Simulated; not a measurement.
# The cost of calculations on CH3BrCuGa

CH3BrCuGa (SMILES [CH3][Ga]([Cu])[Br]) has 7 atoms, and is taken here as neutral and with spin multiplicity 1. A run at the CCSD(T)/def2-SVP level (124 basis functions) took 47 s, on 2 threads of an Arm Neoverse V1. Every run below took under a minute.

Neighbour distances: Ga–Br 2.35 Å, Cu–Ga 2.24 Å, Ga–C 1.97 Å, C–H 1.10 Å. Single points, computed with an electronic-structure code. Each run used 2 threads of an Arm Neoverse V1.

| Method | Basis | Energy (hartree) | Correlation energy (hartree) | HOMO–LUMO gap (eV) | Dipole (D) | Wall time | Notes |
| --- | --- | --- | --- | --- | --- | --- | --- |
| PBE0 | def2-TZVPD (223 functions) | −6178.69367 | – | 4.42 | 4.30 | 18 s | also forces |
| MP2 | def2-TZVPP (233 functions) | −6175.84196 | −1.54182 | – | – | 12 s | 24 frozen orbitals |
| CCSD(T) | def2-SVP (124 functions) | −6174.43690 | −0.97640 | – | – | 47 s | 24 frozen orbitals |

No ratio to PBE0/def2-TZVPD is drawn for MP2/def2-TZVPP or CCSD(T)/def2-SVP, since the runs differ in settings.

Another geometry was used too. Neighbour distances: Ga–Br 2.34 Å, Cu–Ga 2.28 Å, Ga–C 2.06 Å, C–H 1.10 Å. Single point, run with an electronic-structure code. Settings: def2-SVP (124 functions); no search from other starts. r²SCAN-D4 took 3.6 s on 2 threads of an Arm Neoverse V1. Result: energy −6178.63081 hartree.

The CCSD(T)/def2-SVP run was launched with `dft run input.yaml --threads 2 --pin off --max-ram 4350MiB --events-out events.jsonl --progress --plain --runs-dir runs`.

Times are wall-clock times, each measured once on a shared host, where other jobs can slow it. The program was a development build of December 2026, and later builds may differ in speed. Unless noted, its times include a search for a lower state from other starts. Results belong to these settings; their convergence is not shown here.
